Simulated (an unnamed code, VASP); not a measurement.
# The cost of calculations on Mg3Zn5Si8P16

The system is a periodic cell of composition Mg3Zn5Si8P16. A run at the HSE06 level (64 atoms, 1×1×1 k mesh) finished in 16 min in VASP, on one NVIDIA H100 GPU and 4 MPI ranks on an AMD EPYC 7R13 (Zen 3).

Cell: 64 atoms, edges of 10.934, 10.937 and 10.418 Å, angles of 90°, 19.46 Å³ per atom. Single point with forces and stress, computed with VASP 6.6.1. Settings: plane waves to 520 eV with PAW (Mg, P, Si, Zn); a 1×1×1 k mesh; no spin polarisation. HSE06 (PRECFOCK = Fast) took 16 min on one NVIDIA H100 GPU and 4 MPI ranks on an AMD EPYC 7R13 (Zen 3). Result: gap 1.99 eV, pressure 1.2 GPa, largest force 0.532 eV/Å.

The forces show that the atoms are well away from equilibrium. The time of HSE06 includes a first step with PBE, which took 4.6 min. A busy host probably lengthened the run of HSE06.

Starting cell: 64 atoms, space group P1, edges of 10.994, 10.994 and 10.307 Å, angles of 90°, 19.47 Å³ per atom. Relaxation of the atoms and part of the cell, run with the unnamed code. Further output: populations. Settings: plane waves to 420 eV with PAW; a 1×1×1 shifted k mesh; no spin polarisation; symmetry off; PBEsol. Result: relaxed volume 19.46 Å³/atom, gap 1.82 eV.

Each step of the HSE06 run was launched with `mpirun -np 4 vasp_gam > vasp.out`.

Times are wall-clock times, each measured once on a host shared with other jobs, which makes it rough. Other jobs may have used the GPU too. The unnamed code was a development build of December 2026. Gaps are read on the k mesh, which can miss the band edges. The results hold for the settings shown, and need not be converged.
